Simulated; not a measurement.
# Timings for CH5BeN: PBE, CCSD(T) and more

CH5BeN has 8 atoms, and is taken here with a charge of +1 and with spin multiplicity 2. A run at the CCSD(T)/def2-TZVPP level (151 basis functions) needed 11 s, on 4 threads of an AMD EPYC 9R45 (Zen 5), building on an earlier run. Every run below took under a minute.

Neighbour distances: Be–N 1.51 Å, Be–C 1.69 Å, N–H 1.01 Å, C–H 1.09 to 1.10 Å. Single points, run with an electronic-structure code. Settings: unrestricted. Each one ran with 4 threads of an AMD EPYC 9R45 (Zen 5).
- PBE-D4 (def2-TZVP, 111 functions; no search from other starts; started from an earlier run): 0.50 s; energy −110.18039 hartree
- r²SCAN-D4 (def2-TZVP, 111 functions; no search from other starts; started from an earlier run): 0.85 s; energy −110.27196 hartree
- PBE0-D4 (def2-TZVP, 111 functions): 1.2 s; energy −110.19339 hartree
- CCSD(T) (def2-TZVPP, 151 functions; 2 frozen orbitals; no search from other starts; started from an earlier run): 11 s; energy −110.11074 hartree, correlation energy −0.46376 hartree

No ratio to PBE-D4/def2-TZVP is drawn for r²SCAN-D4/def2-TZVP, PBE0-D4/def2-TZVP or CCSD(T)/def2-TZVPP, because of different settings or a start from an earlier run.

The CCSD(T)/def2-TZVPP run was launched with `dft run in.yaml --threads 4 --pin off --events-out ev --progress --plain --max-ram 3916MiB`.

Times are wall-clock times, each measured once on a shared host, where other jobs can slow it. The times of the program are those of a development build of December 2026. Unless noted, its times include a search for a lower state from other starts. Results belong to these settings; their convergence is not shown here.
